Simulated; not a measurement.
# Timings for BSiH7O3: PBE, CCSD(T) and more

BSiH7O3 has 12 atoms, and is taken here as neutral and with spin multiplicity 1. A run at the CCSD(T)/def2-TZVPP level (264 basis functions) took 27 s, on 8 threads of an Intel Xeon 6975P-C (Granite Rapids). Every run below took under a minute.

Neighbour distances include: Si–O 1.65 Å, B–O 1.36 Å, Si–H 1.48 to 1.49 Å, O–H 0.96 Å. No bond of normal length joins BH3O2 and SiH4O, which come within 2.88 Å. The geometry need not be a minimum. Single points, computed with an electronic-structure code. Each run used 8 threads of an Intel Xeon 6975P-C (Granite Rapids).

| Method | Basis | Energy (hartree) | Correlation energy (hartree) | HOMO–LUMO gap (eV) | Wall time | Notes |
| --- | --- | --- | --- | --- | --- | --- |
| LDA | def2-TZVPP (264 functions) | −541.37345 | – | – | 0.65 s |  |
| PBE-D4 | def2-TZVPP (264 functions) | −544.04422 | – | – | 0.90 s |  |
| B97M-V | def2-TZVPP (264 functions) | −544.34996 | – | – | 2.3 s |  |
| r²SCAN-D4 | def2-TZVPP (264 functions) | −544.32857 | – | – | 1.4 s |  |
| HF | STO-3G (36 functions) | −535.65525 | – | – | 0.10 s |  |
| B3LYP-D4 | def2-TZVPP (264 functions) | −544.53184 | – | – | 1.1 s |  |
| PBE0-D4 | def2-TZVPP (264 functions) | −544.08315 | – | 8.76 | 1.1 s |  |
| ωB97M-V | def2-TZVPP (264 functions) | −544.37244 | – | – | 2.7 s |  |
| PBE-QIDH | def2-TZVPP (264 functions) | −543.96502 | – | – | 2.0 s | 9 frozen orbitals |
| MP2 | def2-QZVPP (508 functions) | −543.61700 | −1.03946 | – | 8.0 s | 9 frozen orbitals |
| RPA@PBE | def2-TZVPP (264 functions) | −544.05261 | −1.55993 | – | 2.2 s | 9 frozen orbitals |
| CCSD(T) | def2-TZVPP (264 functions) | −543.58929 | −1.03354 | – | 27 s | 9 frozen orbitals |

At the same numerical settings on the same kind of machine, PBE-QIDH/def2-TZVPP took about 0.89 times as long as B97M-V/def2-TZVPP, RPA@PBE/def2-TZVPP about as long and CCSD(T)/def2-TZVPP about 12 times. A ratio under one can come from fewer iterations or a quieter host. No ratio to B97M-V/def2-TZVPP is drawn for MP2/def2-QZVPP, since the runs differ in settings.

The CCSD(T)/def2-TZVPP run was launched with `dft run in.yaml --threads 8 --pin off --events-out ev --progress --plain --max-ram 19148MiB`.

Each time is the wall time of a single run on a host shared with other jobs, which makes it rough. The program was a development build of December 2026, and later builds may differ in speed. Unless noted, its times include a search for a lower state from other starts. Results belong to these settings; their convergence is not shown here.
